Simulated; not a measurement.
# CdS2 at 2 levels of theory: results, times and hardware

The system is a crystal of composition CdS2. A relaxation of cell and atoms at the r²SCAN+rVV10 level (6 atoms, 6×6×6 k mesh) finished in 30 s, on 2 threads of an AMD EPYC 9R45 (Zen 5). Every run below took under a minute.

Starting cell: 6 atoms, space group Ibam, edges of 5.795 Å, angles of 131.9°, 97.9° and 101.3°, 22.03 Å³ per atom. Relaxation of cell and atoms, run with an electronic-structure code. Settings: plane waves to 500 eV with PAW; a 6×6×6 k mesh; no spin polarisation. r²SCAN+rVV10 took 30 s on 2 threads of an AMD EPYC 9R45 (Zen 5). Result: relaxed volume 22.32 Å³/atom, gap 0.09 eV.

Starting cell: 6 atoms, space group Ibam, edges of 5.922 Å, angles of 126°, 78.3° and 128°, 21.37 Å³ per atom. Relaxation of cell and atoms, run with an electronic-structure code. Settings: plane waves to 420 eV with PAW; a 6×6×6 k mesh; no spin polarisation. PBEsol took 31 s on 2 threads of an AMD EPYC 9R45 (Zen 5). Result: relaxed volume 22.03 Å³/atom, gap 0.16 eV.

The r²SCAN+rVV10 run was launched with `dft run input.yaml --threads 2 --pin off --max-ram 2211MiB --backend cpu --events-out ev --progress --plain --runs-dir out`.

Times are wall-clock times, each measured once on a shared host, where other jobs can slow it. The times of the program are those of a development build of December 2026. Gaps are read on the k mesh, which can miss the band edges. The results hold for the settings shown, and need not be converged.
